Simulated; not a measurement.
# V8N: results and run times by method

The system is a crystal of composition V8N. A relaxation of cell and atoms at the r²SCAN level (18 atoms, 4×4×12 k mesh) finished in 3.4 min, on 4 threads of a virtual AMD Turin (Zen 5). Every run below took under ten minutes.

Starting cell: 18 atoms, space group P4_2/mnm, edges of 8.685, 8.685 and 2.965 Å, angles of 90°, 12.43 Å³ per atom. Relaxations of cell and atoms, computed with an electronic-structure code. Settings: no spin polarisation.
- PBE (plane waves to 420 eV with PAW; 6×6×12 mesh): 3.2 min on 4 threads of an Arm Neoverse V2; relaxed volume 12.56 Å³/atom, no gap
- PBEsol (plane waves to 420 eV with PAW; 4×4×12 mesh): 6.1 min on 4 threads of an Intel Xeon at 2.5 GHz (Skylake/Cascade Lake); relaxed volume 12.12 Å³/atom, no gap
- r²SCAN (plane waves to 500 eV with PAW; 4×4×12 mesh; also fields on a grid): 3.4 min on 4 threads of a virtual AMD Turin (Zen 5); relaxed volume 12.38 Å³/atom, no gap

No ratio to PBE is drawn for r²SCAN, since the runs differ in hardware and settings.

The r²SCAN run was launched with `dft run input.yaml --threads 4 --pin off --max-ram 10240MiB --backend cpu --events-out ev --progress --plain --runs-dir out`.

Each time is the wall time of a single run on a host shared with other jobs, which makes it rough. The times of the program are those of a development build of December 2026. The results hold for the settings shown, and need not be converged.
